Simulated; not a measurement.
# What HF and r²SCAN cost for CuSiSbHO

CuSiSbHO (SMILES [O-][SiH]=[Sb][Cu]) has 5 atoms, and is taken here with a charge of −1 and with spin multiplicity 1. A run at the r²SCAN-D4/def2-SVPD level (121 basis functions) took 4.5 s, on 2 threads of an Intel Xeon Platinum 8488C (Sapphire Rapids).

Neighbour distances: Cu–Sb 2.26 Å, Si–Sb 2.44 Å, Si–O 1.49 Å, Si–H 1.42 Å. Single points, run with an electronic-structure code. Each one ran with 2 threads of an Intel Xeon Platinum 8488C (Sapphire Rapids).
- r²SCAN-D4 (def2-SVPD, 121 functions; no search from other starts; core potential): 4.5 s; energy −2245.76198 hartree, HOMO–LUMO gap 0.27 eV
- HF (STO-3G, 60 functions): 10 s; energy −8231.59953 hartree

No ratio is drawn from the two times, since the runs differ in settings. The highest filled level lies above zero in at least one run, where the extra charge is then held only by the finite basis.

The r²SCAN-D4/def2-SVPD run was launched with `dft run input.yaml --threads 2 --pin off --max-ram 4350MiB --events-out events.jsonl --progress --plain --runs-dir runs`.

Each time is the wall time of a single run on a shared host, where other jobs can slow it. The times of the program are those of a development build of December 2026. Unless noted, its times include a search for a lower state from other starts. Results belong to these settings; their convergence is not shown here.
